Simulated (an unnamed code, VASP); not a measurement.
# ZnGeSb2 at 2 levels of theory: results, times and hardware

The system is a crystal of composition ZnGeSb2. A relaxation of cell and atoms at the r²SCAN+rVV10 level (8 atoms, 6×4×4 k mesh) finished in 2.0 min in the unnamed code, on 4 threads of an Arm Neoverse V2.

Starting cell: 8 atoms, space group Pmc2_1, edges of 4.313, 7.381 and 7.047 Å, angles of 90°, 28.04 Å³ per atom. Relaxation of cell and atoms, computed with the unnamed code. Settings: plane waves to 500 eV with PAW; a 6×4×4 k mesh; no spin polarisation. r²SCAN+rVV10 took 2.0 min on 4 threads of an Arm Neoverse V2. Result: relaxed volume 28.05 Å³/atom, no gap.

The cell is the same as at the start above. Single point with forces and stress, computed with VASP 6.6.1. Settings: plane waves to 500 eV with PAW (Ge_d, Sb, Zn); a 6×4×4 k mesh; no spin polarisation; PBEsol. Result: no gap, pressure 0.1 GPa, largest force 0.011 eV/Å.

The r²SCAN+rVV10 run was launched with `dft run input.yaml --threads 4 --pin off --max-ram 4608MiB --backend cpu --events-out ev --progress --plain --runs-dir out`.

Times are wall-clock times, each measured once on a shared host, where other jobs can slow it. The times of the unnamed code are those of a development build of December 2026. The results hold for the settings shown, and need not be converged.
